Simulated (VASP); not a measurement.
# Ir4F at 2 levels of theory: results, times and hardware

The system is a slab of composition Ir4F. A run at the r²SCAN level (5 atoms, 11×11×1 k mesh) finished in 19 min in VASP, with 1 MPI rank on an AMD EPYC 7R13 (Zen 3).

Cell: 5 atoms, edges of 2.715, 2.715 and 24.651 Å, angles of 90°, 90° and 60°. Single point with forces, stress and fields on a grid, run with VASP 6.6.1. Settings: plane waves to 520 eV with PAW (F, Ir); a 12×12×1 k mesh; no spin polarisation. PBE took 3.3 min with 1 MPI rank on an Intel Xeon Platinum 8259CL (Cascade Lake). Result: no gap, largest force 0.135 eV/Å.

Another structure of this composition: 5 atoms, edges of 2.718, 2.718 and 24.766 Å, angles of 90°. Single point with forces and stress, computed with VASP 6.6.1. Settings: plane waves to 520 eV with PAW (F, Ir); an 11×11×1 k mesh; no spin polarisation. r²SCAN took 19 min with 1 MPI rank on an AMD EPYC 7R13 (Zen 3). Result: no gap, largest force 1.112 eV/Å.

The forces show that the atoms are well away from equilibrium. The time of r²SCAN includes a first step with PBE, which took 4.4 min.

Each step of the r²SCAN run was launched with `mpirun -np 1 vasp_std > vasp.out`.

Times are wall-clock times, each measured once on a host shared with other jobs, which makes it rough. The results hold for the settings shown, and need not be converged.
